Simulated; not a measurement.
# What PBEsol and HSE06 cost for Ga64O95Cl

The system is a supercell of composition Ga64O95Cl with a charge of +1 per cell. A run at the HSE06 level (160 atoms, 1×1×1 shifted k mesh) needed 2.7 min, on one NVIDIA GB300 GPU and 8 threads of an Arm Neoverse V2. Every run below took under five minutes.

Cell: 160 atoms, edges of 12.277, 12.189 and 11.621 Å, angles of 90°, 103.7° and 90°, 10.56 Å³ per atom. Single point with forces, populations and analysis of states, computed with an electronic-structure code. Settings: plane waves to 420 eV with PAW; a 1×1×1 shifted k mesh; no spin polarisation; symmetry off. HSE06 took 2.7 min on one NVIDIA GB300 GPU and 8 threads of an Arm Neoverse V2. Result: gap 4.92 eV, largest force 0.204 eV/Å.

Starting cell: 160 atoms, edges of 12.277, 12.189 and 11.621 Å, angles of 90°, 103.7° and 90°, 10.56 Å³ per atom. Its atoms' positions may differ from those above. Relaxation of the atoms, computed with an electronic-structure code. Further output: populations. Settings: plane waves to 420 eV with PAW; a 1×1×1 shifted k mesh; no spin polarisation; symmetry off. PBEsol took 20 s on one NVIDIA GB300 GPU and 8 threads of an Arm Neoverse V2. Result: gap 3.05 eV.

The HSE06 run was launched with `dft run in.yaml --threads 8 --pin off --max-ram 118750MiB --runs-dir r --events-out ev --progress --plain --backend cuda --devices 0,`.

Each time is the wall time of a single run on a host shared with other jobs, which makes it rough. Other jobs may have used the GPU too. The times of the program are those of a development build of December 2026. Gaps lie between the cell's highest filled and lowest empty level on the k mesh. Results belong to these settings; their convergence is not shown here.
